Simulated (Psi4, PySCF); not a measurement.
# How long does MP3 take for GaH2F2?

GaH2F2 has 5 atoms, and is taken here as neutral and with spin multiplicity 2. A run at the MP3/def2-SVPD level (100 basis functions) needed 28 s in Psi4, on 1 thread of an Intel Xeon Platinum 8375C (Ice Lake).

Neighbour distances: Ga–F 1.79 to 1.80 Å, Ga–H 1.55 Å. Single points, computed with Psi4 1.11. Settings: unrestricted. Each run used 1 thread of an Intel Xeon Platinum 8375C (Ice Lake).

| Method | Basis | Energy (hartree) | Correlation energy (hartree) | Dipole (D) | Wall time | Notes |
| --- | --- | --- | --- | --- | --- | --- |
| HF | 3-21G (44 functions) | −2112.76610 | – | 4.65 | 2.5 s | also forces |
| HSE06 | def2-SVPD (100 functions) | −2124.89022 | – | 3.74 | 60 s |  |
| ωB97X-V | def2-SVPD (100 functions) | −2125.06890 | – | 3.94 | 1.9 min |  |
| DSD-PBEP86 | def2-SVPD (100 functions) | −2124.18796 | – | – | 50 s | 11 frozen orbitals; density fitting for correlation |
| MP3 | def2-SVPD (100 functions) | −2123.44823 | −0.60362 | – | 28 s | 11 frozen orbitals |

No ratio to HF/3-21G is drawn for the higher levels, since the runs differ in settings.

The geometry is the same as above. Single point, run with PySCF 2.14.0. Settings: cc-pVTZ (131 functions); unrestricted; MP2 (11 frozen orbitals). Result: energy −2124.03956 hartree, correlation energy −0.68500 hartree.

The MP3/def2-SVPD run was launched with `psi4 calc.dat calc.out -n 1`.

Each time is the wall time of a single run on a shared host, where other jobs can slow it. The results hold for the settings shown, and need not be converged.
